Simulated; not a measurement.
# C6H8O2: results and run times by method

C6H8O2 (SMILES O.Oc1ccccc1) has 16 atoms, and is taken here as neutral and with spin multiplicity 1. A geometry optimisation at the PBE0-D4/def2-TZVP level (296 basis functions) finished in 2.0 min, on 4 threads of an Arm Neoverse V1. Every run below took under five minutes.

Neighbour distances at the start: C–O 1.35 Å, C–C 1.40 to 1.41 Å, O–H 0.98 to 0.99 Å, C–H 1.10 Å. No bond of normal length joins H2O and C6H6O, which come within 1.76 Å. Geometry optimisations, computed with an electronic-structure code.
- PBE-D4 (def2-SVP, 152 functions): 26 s on 4 threads of an Arm Neoverse V2; energy −383.17727 hartree, dipole 4.71 D
- HF (6-31G*, 136 functions): 18 s on 4 threads of an Arm Neoverse V2; energy −381.58052 hartree, dipole 3.91 D
- PBE0-D4 (def2-TZVP, 296 functions): 2.0 min on 4 threads of an Arm Neoverse V1; energy −383.62831 hartree, dipole 4.17 D

No ratio to PBE-D4/def2-SVP is drawn for PBE0-D4/def2-TZVP, since the runs differ in hardware and settings.

The PBE0-D4/def2-TZVP run was launched with `dft run input.yaml --threads 4 --pin off --max-ram 10240MiB --backend cpu --events-out ev --progress --plain --runs-dir out`.

Each time is the wall time of a single run on a shared host, where other jobs can slow it. The times of the program are those of a development build of December 2026. Unless noted, its times include a search for a lower state from other starts. Results belong to these settings; their convergence is not shown here.
